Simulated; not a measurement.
# How long does r²SCAN take for CH5ClFSi2?

CH5ClFSi2 (SMILES F[SiH+]C[SiH2]Cl) has 10 atoms, and is taken here with a charge of +1 and with spin multiplicity 1. A run at the r²SCAN-D4/def2-SVP level (107 basis functions) finished in 1.2 s, on 2 threads of an Intel Xeon 6975P-C (Granite Rapids). Every run below took under ten seconds.

Neighbour distances include: Si–Cl 1.99 Å, Si–F 1.58 Å, Si–C 1.84 to 2.02 Å, Si–H 1.44 to 1.46 Å. Single points, run with an electronic-structure code. Each run used 2 threads of an Intel Xeon 6975P-C (Granite Rapids).

| Method | Basis | Energy (hartree) | HOMO–LUMO gap (eV) | Wall time | Notes |
| --- | --- | --- | --- | --- | --- |
| r²SCAN-D4 | def2-SVP (107 functions) | −1179.35071 | 3.60 | 1.2 s | no search from other starts |
| HF | STO-3G (42 functions) | −1164.01766 | – | 0.16 s |  |

No ratio is drawn from the two times, since the runs differ in settings.

The r²SCAN-D4/def2-SVP run was launched with `dft run input.yaml --threads 2 --pin off --max-ram 4350MiB --events-out events.jsonl --progress --plain --runs-dir runs`.

Times are wall-clock times, each measured once on a host shared with other jobs, which makes it rough. The times of the program are those of a development build of December 2026. Unless noted, its times include a search for a lower state from other starts. The results hold for the settings shown, and need not be converged.
